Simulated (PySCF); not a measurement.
# What PBE and PBE0 cost for CH5Cl2PSi

CH5Cl2PSi (SMILES P[SiH2]C(Cl)Cl) has 10 atoms, and is taken here as neutral and with spin multiplicity 1. A run at the PBE0/def2-SVP level (111 basis functions) took 50 s in PySCF, on 1 thread of an Intel Xeon at 2.7 GHz. Every run below took under five minutes.

Neighbour distances include: Si–P 2.23 Å, C–Cl 1.77 to 1.78 Å, Si–C 1.93 Å, P–H 1.38 Å. Single points with forces, run with PySCF 2.14.0. Hardware for each run: 1 thread of an Intel Xeon at 2.7 GHz.

| Method | Basis | Energy (hartree) | HOMO–LUMO gap (eV) | Dipole (D) | Wall time |
| --- | --- | --- | --- | --- | --- |
| BLYP | 6-31G* (96 functions) | −1592.20898 | 5.31 | 1.74 | 58 s |
| PBE | aug-cc-pVDZ (176 functions) | −1591.62496 | 5.21 | 1.61 | 2.9 min |
| HF | def2-SVP (111 functions) | −1588.91593 | 13.83 | 1.90 | 13 s |
| B3LYP | 6-31G* (96 functions) | −1592.33148 | 7.01 | 1.87 | 57 s |
| PBE0 | def2-SVP (111 functions) | −1591.23016 | 7.68 | 1.59 | 50 s |

At the same numerical settings on the same kind of machine, B3LYP/6-31G* took about as long as BLYP/6-31G*. No ratio to BLYP/6-31G* is drawn for PBE0/def2-SVP, since the runs differ in settings.

The PBE0/def2-SVP run was launched with `OMP_NUM_THREADS=1 python run.py`.

Times are wall-clock times, each measured once on a host shared with other jobs, which makes it rough. Results belong to these settings; their convergence is not shown here.
